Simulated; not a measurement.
The cost of calculations on C2H3OSi

C2H3OSi has 7 atoms, and is taken here with a charge of −1 and with spin multiplicity 1. A run at the CCSD(T)/def2-TZVPPD level (213 basis functions) needed 1.9 min, on 2 threads of an Arm Neoverse V1.

Neighbour distances: Si–O 1.65 Å, C–O 1.28 Å, C–C 1.50 Å, C–H 1.09 to 1.11 Å. Single points, run with an electronic-structure code. Settings: def2-TZVPPD (213 functions). Each run used 2 threads of an Arm Neoverse V1.

Method     Energy (hartree)  Correlation energy (hartree)  HOMO–LUMO gap (eV)  Wall time  Notes
PBE-D4     −442.38182        –                             –                   4.3 s
r²SCAN-D4  −442.58280        –                             –                   7.5 s
B3LYP-D4   −442.72982        –                             –                   6.0 s
PBE0-D4    −442.39352        –                             1.77                5.5 s
ωB97M-V    −442.61085        –                             –                   34 s
CCSD(T)    −441.94397        −0.74471                      –                   1.9 min    8 frozen orbitals

On like hardware and at like settings, r²SCAN-D4 took about 1.8 times as long as PBE-D4, ωB97M-V about 8.0 times and CCSD(T) about 27 times. The highest filled level lies above zero in at least one run, where the extra charge is then held only by the finite basis. The T1 diagnostic reaches 0.056, so coupled cluster is less dependable here than usual.

The CCSD(T) run was launched with:
    dft run in.yaml --threads 2 --pin off --events-out ev --progress --plain --max-ram 4352MiB

Each time is the wall time of a single run on a shared host, where other jobs can slow it. The program was a development build of December 2026, and later builds may differ in speed. Unless noted, its times include a search for a lower state from other starts. Results belong to these settings; their convergence is not shown here.
